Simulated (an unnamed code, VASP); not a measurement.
# How long does PBE0 take for Ba3SiO5?

The system is a crystal of composition Ba3SiO5. A run at the PBE0 level (18 atoms, 2×2×2 k mesh) took 11 min in VASP, on one NVIDIA H100 GPU and 4 MPI ranks on an AMD EPYC 7R13 (Zen 3).

Starting cell: 18 atoms, space group I4/mcm, edges of 7.624 Å, angles of 122.8°, 122.8° and 85.3°, 16.62 Å³ per atom. Relaxations of cell and atoms, run with the unnamed code. Settings: a 4×4×4 k mesh; no spin polarisation.
- PBE (plane waves to 420 eV with PAW): relaxed volume 17.04 Å³/atom, gap 3.65 eV
- r²SCAN (plane waves to 500 eV with PAW (an earlier set)): relaxed volume 16.68 Å³/atom, gap 4.01 eV

Another cell: 18 atoms, space group I4/mcm, edges of 7.642 Å, angles of 123°, 123° and 85°, 16.68 Å³ per atom. Single point with forces, stress and fields on a grid, run with VASP 6.6.1. Settings: plane waves to 520 eV with PAW (Ba_sv, O, Si); a 2×2×2 k mesh; no spin polarisation. PBE0 (PRECFOCK = Fast) took 11 min on one NVIDIA H100 GPU and 4 MPI ranks on an AMD EPYC 7R13 (Zen 3). Result: gap 5.66 eV, pressure 0.8 GPa, largest force 0.105 eV/Å.

The time of PBE0 includes a first step with PBE, which took 1.8 min.

Each step of the PBE0 run was launched with `mpirun -np 4 vasp_std > vasp.out`.

Each time is the wall time of a single run on a shared host, where other jobs can slow it. Other jobs may have used the GPU too. Gaps are read on the k mesh, which can miss the band edges. The results hold for the settings shown, and need not be converged.
